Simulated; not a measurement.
# Timings for CH5AlO2: PBE, CCSD(T) and more

CH5AlO2 has 9 atoms, and is taken here as neutral and with spin multiplicity 1. A run at the CCSD(T)/def2-TZVPP level (205 basis functions) finished in 42 s, on 4 threads of an Arm Neoverse V2.

Neighbour distances include: Al–O 1.62 to 1.68 Å, Al–C 2.16 Å, Al–H 1.70 Å, O–H 0.96 Å. The geometry comes from a search for a transition state. Single points, computed with an electronic-structure code. Hardware for each run: 4 threads of an Arm Neoverse V2.

| Method | Basis | Energy (hartree) | Correlation energy (hartree) | HOMO–LUMO gap (eV) | Wall time | Notes |
| --- | --- | --- | --- | --- | --- | --- |
| BLYP-D4 | def2-TZVPP (205 functions) | −434.08437 | – | – | 1.2 s |  |
| PBE-D4 | def2-TZVPP (205 functions) | −433.76649 | – | – | 1.2 s |  |
| B97M-V | def2-TZVPP (205 functions) | −434.00174 | – | – | 5.5 s |  |
| r²SCAN-D4 | def2-TZVPP (205 functions) | −433.99046 | – | – | 2.7 s |  |
| HF | STO-3G (29 functions) | −426.86006 | – | – | 0.10 s |  |
| B3LYP-D4 | def2-TZVPP (205 functions) | −434.14594 | – | – | 1.4 s |  |
| PBE0-D4 | def2-TZVPP (205 functions) | −433.78473 | – | 5.83 | 1.6 s |  |
| ωB97M-V | def2-TZVPP (205 functions) | −434.02000 | – | – | 4.8 s |  |
| PBE-QIDH | def2-TZVPP (205 functions) | −433.66798 | – | – | 3.1 s | 8 frozen orbitals |
| MP2 | def2-QZVPP (391 functions) | −433.36050 | −0.83370 | – | 11 s | 8 frozen orbitals |
| RPA@PBE | def2-TZVPP (205 functions) | −433.67233 | −1.21519 | – | 4.1 s | 8 frozen orbitals |
| CCSD(T) | def2-TZVPP (205 functions) | −433.32869 | −0.81895 | – | 42 s | 8 frozen orbitals |

On like hardware and at like settings, PBE-QIDH/def2-TZVPP took about 2.4 times as long as PBE-D4/def2-TZVPP, RPA@PBE/def2-TZVPP about 3.2 times and CCSD(T)/def2-TZVPP about 34 times. No ratio to PBE-D4/def2-TZVPP is drawn for MP2/def2-QZVPP, since the runs differ in settings.

The CCSD(T)/def2-TZVPP run was launched with `dft run in.yaml --threads 4 --pin off --events-out ev --progress --plain --max-ram 9574MiB`.

Each time is the wall time of a single run on a host shared with other jobs, which makes it rough. The program was a development build of December 2026, and later builds may differ in speed. Unless noted, its times include a search for a lower state from other starts. Results belong to these settings; their convergence is not shown here.
